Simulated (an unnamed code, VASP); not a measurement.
Al47P48: results and run times by method

The system is a supercell of composition Al47P48 with a charge of −3 per cell. A run at the HSE06 level (95 atoms, 1×1×1 shifted k mesh) needed 26 s in the unnamed code, on one NVIDIA GB200 GPU and 8 threads of an Arm Neoverse V2.

Cell: 95 atoms, edges of 11.585, 13.377 and 12.676 Å, angles of 90°, 20.68 Å³ per atom. Single point with forces, populations and analysis of states, computed with the unnamed code. Settings: plane waves to 420 eV with PAW; a 1×1×1 shifted k mesh; no spin polarisation; symmetry off. HSE06 took 26 s on one NVIDIA GB200 GPU and 8 threads of an Arm Neoverse V2. Result: gap 1.50 eV, largest force 0.280 eV/Å.

Cell: 95 atoms, edges of 11.585, 13.377 and 12.676 Å, angles of 90°, 20.68 Å³ per atom. Its atoms' positions may differ from those above. Single point with forces and stress, computed with VASP 6.6.1. Settings: plane waves to 400 eV with PAW (Al, P); a 1×1×1 shifted k mesh; no spin polarisation; symmetry off. PBEsol result: largest force 0.036 eV/Å.

The HSE06 run was launched with:
    dft run in.yaml --threads 8 --pin off --max-ram 118750MiB --runs-dir r --events-out ev --progress --plain --backend cuda --devices 0, --max-vram 170GiB

Each time is the wall time of a single run on a host shared with other jobs, which makes it rough. Other jobs may have used the GPU too. The times of the unnamed code are those of a development build of December 2026. Gaps lie between the cell's highest filled and lowest empty level on the k mesh. The results hold for the settings shown, and need not be converged.
